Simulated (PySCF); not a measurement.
# The cost of calculations on C4H9FOSi

C4H9FOSi (SMILES FCC1CC[SiH2]O1) has 16 atoms, and is taken here as neutral and with spin multiplicity 1. An NMR calculation at the PBE0/pcSseg-1 level (171 basis functions) took 71 s in PySCF, on 1 thread of an Intel Xeon at 2.5 GHz. Every run below took under five minutes.

Neighbour distances include: Si–O 1.69 Å, Si–C 1.89 Å, C–F 1.37 Å, C–O 1.42 Å. NMR calculations, run with PySCF 2.14.0 (with in-house routines). Settings: pcSseg-1 (171 functions); density fitting. Each run used 1 thread of an Intel Xeon at 2.5 GHz.
- PBE0 (also field gradients): 71 s; mean C shielding 131.9 ppm, mean H shielding 28.13 ppm, HOMO–LUMO gap 8.50 eV
- mPW1PW91: 60 s; mean C shielding 131.1 ppm, mean H shielding 28.20 ppm, HOMO–LUMO gap 8.57 eV

No ratio is drawn from the two times, since the runs differ in settings.

Each time is the wall time of a single run on a shared host, where other jobs can slow it. The results hold for the settings shown, and need not be converged.
